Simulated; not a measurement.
# The cost of calculations on CuSiHBrCl

CuSiHBrCl (SMILES Cl[SiH+][Cu-][Br]) has 5 atoms, and is taken here as neutral and with spin multiplicity 1. A run at the CCSD(T)/def2-SVP level (104 basis functions) needed 12 s, on 1 thread of an AMD EPYC 9R45 (Zen 5).

Neighbour distances: Cu–Br 2.24 Å, Cu–Si 2.19 Å, Si–Cl 2.06 Å, Si–H 1.50 Å. Single points, computed with an electronic-structure code. Each run used 1 thread of an AMD EPYC 9R45 (Zen 5).
- PBE0 (def2-TZVPD, 203 functions; also forces): 8.4 s; energy −4964.27358 hartree, HOMO–LUMO gap 3.07 eV, dipole 6.21 D
- MP2 (def2-TZVPP, 210 functions; 24 frozen orbitals): 5.4 s; energy −4961.92241 hartree, correlation energy −1.45922 hartree
- CCSD(T) (def2-SVP, 104 functions; 24 frozen orbitals): 12 s; energy −4960.52128 hartree, correlation energy −0.86787 hartree

No ratio to PBE0/def2-TZVPD is drawn for MP2/def2-TZVPP or CCSD(T)/def2-SVP, since the runs differ in settings.

Another geometry was used too. Neighbour distances: Cu–Br 2.26 Å, Cu–Si 2.24 Å, Si–Cl 2.03 Å, Si–H 1.49 Å. Single point, computed with an electronic-structure code. Settings: def2-SVP (104 functions); no search from other starts. r²SCAN-D4 took 1.7 s on 1 thread of an AMD EPYC 9R45 (Zen 5). Result: energy −4964.20042 hartree, HOMO–LUMO gap 1.49 eV.

The CCSD(T)/def2-SVP run was launched with `dft run input.yaml --threads 1 --pin off --max-ram 2610MiB --events-out events.jsonl --progress --plain --runs-dir runs`.

Times are wall-clock times, each measured once on a host shared with other jobs, which makes it rough. The program was a development build of December 2026, and later builds may differ in speed. Unless noted, its times include a search for a lower state from other starts. Results belong to these settings; their convergence is not shown here.
